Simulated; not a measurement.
# Si3H10O2 at 2 levels of theory: results, times and hardware

Si3H10O2 has 15 atoms, and is taken here as neutral and with spin multiplicity 1. A geometry optimisation at the PBE0/def2-SVP level (132 basis functions) finished in 27 s, on 4 threads of an Arm Neoverse N1. Every run below took under a minute.

Neighbour distances at the start: Si–O 1.66 to 1.67 Å, Si–H 1.47 to 1.50 Å, O–H 0.96 Å. No bond of normal length joins Si2H6O2 and SiH4, which come within 2.22 Å. Geometry optimisation, run with an electronic-structure code. Settings: def2-SVP (132 functions). PBE0 took 27 s on 4 threads of an Arm Neoverse N1. Result: energy −1024.09171 hartree, dipole 1.61 D.

Neighbour distances at the start: Si–O 1.67 to 1.72 Å, Si–H 1.45 to 1.51 Å, O–H 0.98 Å. No bond of normal length joins Si2H6O2 and SiH4, which come within 2.28 Å. Geometry optimisation, computed with an electronic-structure code. Settings: 6-31G* (107 functions). PBE took 46 s on 2 threads of an AMD EPYC 9R14 (Zen 4). Result: energy −1024.31985 hartree, dipole 1.97 D.

The PBE0/def2-SVP run was launched with `dft run input.yaml --threads 4 --pin off --max-ram 5120MiB --backend cpu --events-out ev --progress --plain --runs-dir out`.

Each time is the wall time of a single run on a host shared with other jobs, which makes it rough. The program was a development build of December 2026, and later builds may differ in speed. Unless noted, its times include a search for a lower state from other starts. The results hold for the settings shown, and need not be converged.
